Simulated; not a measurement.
# What PBE and CCSD(T) cost for C2H6N2S

C2H6N2S (SMILES N=CNCS) has 11 atoms, and is taken here as neutral and with spin multiplicity 1. A run at the CCSD(T)/def2-TZVPP level (250 basis functions) took 1.8 min, on 4 threads of an Arm Neoverse V2. Every run below took under five minutes.

Neighbour distances include: C–S 1.83 Å, C–N 1.27 to 1.43 Å, S–H 1.34 Å, N–H 1.01 Å. Single points, computed with an electronic-structure code. Hardware for each run: 4 threads of an Arm Neoverse V2.

| Method | Basis | Energy (hartree) | Correlation energy (hartree) | HOMO–LUMO gap (eV) | Dipole (D) | Wall time | Notes |
| --- | --- | --- | --- | --- | --- | --- | --- |
| PBE-D4 | def2-TZVPP (250 functions) | −587.20197 | – | 4.77 | 2.85 | 2.0 s | also forces |
| r²SCAN-D4 | def2-TZVPP (250 functions) | −587.46337 | – | 5.25 | 2.94 | 3.7 s | also forces |
| PBE0-D4 | def2-TZVPP (250 functions) | −587.24392 | – | 7.06 | – | 2.2 s |  |
| ωB97M-V | def2-TZVPP (250 functions) | −587.49605 | – | 11.19 | 2.94 | 8.5 s | also forces |
| ωB97X-V | def2-TZVPP (250 functions) | −587.47810 | – | 11.71 | – | 6.0 s |  |
| B2PLYP | def2-TZVPP (250 functions) | −587.31129 | – | – | – | 4.3 s | 9 frozen orbitals |
| MP2 | def2-QZVPP (478 functions) | −586.74195 | −0.99057 | – | – | 17 s | 9 frozen orbitals |
| CCSD(T) | def2-TZVPP (250 functions) | −586.73839 | −1.00731 | – | – | 1.8 min | 9 frozen orbitals |

At the same numerical settings on the same kind of machine, r²SCAN-D4/def2-TZVPP took about 1.8 times as long as PBE-D4/def2-TZVPP, and ωB97M-V/def2-TZVPP about 4.3 times. No ratio to PBE-D4/def2-TZVPP is drawn for the other higher levels, since the runs differ in settings.

The CCSD(T)/def2-TZVPP run was launched with `dft run in.yaml --threads 4 --pin off --events-out ev --progress --plain --max-ram 10444MiB`.

Times are wall-clock times, each measured once on a host shared with other jobs, which makes it rough. The times of the program are those of a development build of December 2026. Unless noted, its times include a search for a lower state from other starts. The results hold for the settings shown, and need not be converged.
